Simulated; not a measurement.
# What PBE and B3LYP cost for TaHOCl3F

TaHOCl3F has 7 atoms, and is taken here as neutral and with spin multiplicity 1. A geometry optimisation at the B3LYP/def2-SVP level (119 basis functions) needed 22 s, on 2 threads of an AMD EPYC 9R45 (Zen 5). Every run below took under a minute.

Neighbour distances at the start: Ta–Cl 2.47 Å, Ta–F 1.93 Å, Ta–O 2.02 Å, O–H 1.01 Å. Geometry optimisation, run with an electronic-structure code. Settings: def2-SVP (119 functions); core potential. B3LYP took 22 s on 2 threads of an AMD EPYC 9R45 (Zen 5). Result: energy −1613.08548 hartree, dipole 2.41 D.

Neighbour distances at the start: Ta–Cl 2.47 Å, Ta–F 1.93 Å, Ta–O 2.02 Å, O–H 1.01 Å. Geometry optimisation, computed with an electronic-structure code. Settings: def2-SVP (119 functions); core potential. PBE took 13 s on 4 threads of an Arm Neoverse V1. Result: energy −1612.33352 hartree, dipole 2.17 D.

The B3LYP run was launched with `dft run input.yaml --threads 2 --pin off --max-ram 3072MiB --backend cpu --events-out ev --progress --plain --runs-dir out`.

Times are wall-clock times, each measured once on a host shared with other jobs, which makes it rough. The times of the program are those of a development build of December 2026. Unless noted, its times include a search for a lower state from other starts. The results hold for the settings shown, and need not be converged.
